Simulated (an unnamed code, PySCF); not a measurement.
# The cost of calculations on C5H10O2

C5H10O2 (SMILES CCOCCC=O) has 17 atoms, and is taken here as neutral and with spin multiplicity 1. A TDDFT calculation at the PBE0/def2-SVPD level (226 basis functions) finished in PySCF.

Neighbour distances: C–O 1.20 to 1.41 Å, C–C 1.50 to 1.53 Å, C–H 1.09 to 1.11 Å. Single points, run with the unnamed code. Hardware for each run: 4 threads of an Arm Neoverse V1.
- r²SCAN-D4 (def2-SVP, 148 functions; no search from other starts): 1.9 s; energy −346.51593 hartree
- HF (STO-3G, 45 functions): 0.18 s; energy −340.51392 hartree

No cost ratio is given, since the runs differ in settings.

Another geometry was used too. Neighbour distances: C–O 1.20 to 1.41 Å, C–C 1.50 to 1.52 Å, C–H 1.09 to 1.11 Å. TDDFT calculation with polarisability, run with PySCF 2.14.0 (with in-house routines). Settings: def2-SVPD (226 functions); density fitting; PBE0 (6 singlets and 2 triplets). Result: lowest singlet excitation 4.39 eV, HOMO–LUMO gap 6.79 eV.

The r²SCAN-D4/def2-SVP run was launched with `dft run input.yaml --threads 4 --pin off --max-ram 8700MiB --events-out events.jsonl --progress --plain --runs-dir runs`.

Each time is the wall time of a single run on a shared host, where other jobs can slow it. The unnamed code was a development build of December 2026, and later builds may differ in speed. Unless noted, its times include a search for a lower state from other starts. Results belong to these settings; their convergence is not shown here.
